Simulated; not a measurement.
# The cost of calculations on YAl47N47

The system is a supercell of composition YAl47N47 with a charge of +3 per cell. A run at the HSE06 level (95 atoms, 1×1×1 shifted k mesh) needed 27 s, on one NVIDIA H100 GPU and 4 threads of an AMD EPYC 7R13 (Zen 3). Every run below took under a minute.

Cell: 95 atoms, edges of 10.842, 10.842 and 10.035 Å, angles of 90°, 90° and 120°, 10.75 Å³ per atom. Single points with forces, computed with an electronic-structure code. Settings: a 1×1×1 shifted k mesh; no spin polarisation. Each run used one NVIDIA H100 GPU and 4 threads of an AMD EPYC 7R13 (Zen 3).
- r²SCAN (plane waves to 500 eV with PAW (an earlier set)): 8.1 s; gap 2.35 eV, largest force 0.156 eV/Å
- HSE06 (plane waves to 420 eV with PAW (an earlier set)): 27 s; gap 2.99 eV, largest force 0.436 eV/Å

No cost ratio is given, since the runs differ in settings.

Times are wall-clock times, each measured once on a host shared with other jobs, which makes it rough. Other jobs may have used the GPU too. The program was a development build of December 2026, and later builds may differ in speed. Gaps lie between the cell's highest filled and lowest empty level on the k mesh. The results hold for the settings shown, and need not be converged.
